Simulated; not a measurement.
# How long does HSE06 take for CdGa26As26?

The system is a supercell of composition CdGa26As26 with a charge of +1 per cell. A run at the HSE06 level (53 atoms, 1×1×1 shifted k mesh) needed 2.2 min, on one NVIDIA H100 GPU and 2 threads of an AMD EPYC 7R13 (Zen 3), building on an earlier run. Every run below took under five minutes.

Cell: 53 atoms, edges of 12.017 Å, angles of 60°, 23.15 Å³ per atom. Single points with forces, computed with an electronic-structure code. Settings: spin-polarised; total moment held. Each one ran with one NVIDIA H100 GPU and 2 threads of an AMD EPYC 7R13 (Zen 3).
- r²SCAN (plane waves to 500 eV with PAW (an earlier set); 2×2×2 shifted mesh): 15 s; no gap, largest force 0.273 eV/Å, net moment 1.00 μB
- HSE06 (plane waves to 420 eV with PAW (an earlier set); 1×1×1 shifted mesh; started from an earlier run; also populations, field gradients and analysis of states): 2.2 min; largest force 0.536 eV/Å

No cost ratio is given, since the runs differ in settings. At one k point in this cell, the results of HSE06 may be off.

Times are wall-clock times, each measured once on a host shared with other jobs, which makes it rough. Other jobs may have used the GPU too. The program was a development build of December 2026, and later builds may differ in speed. With spin, its times can include a search for a lower state. The results hold for the settings shown, and need not be converged.
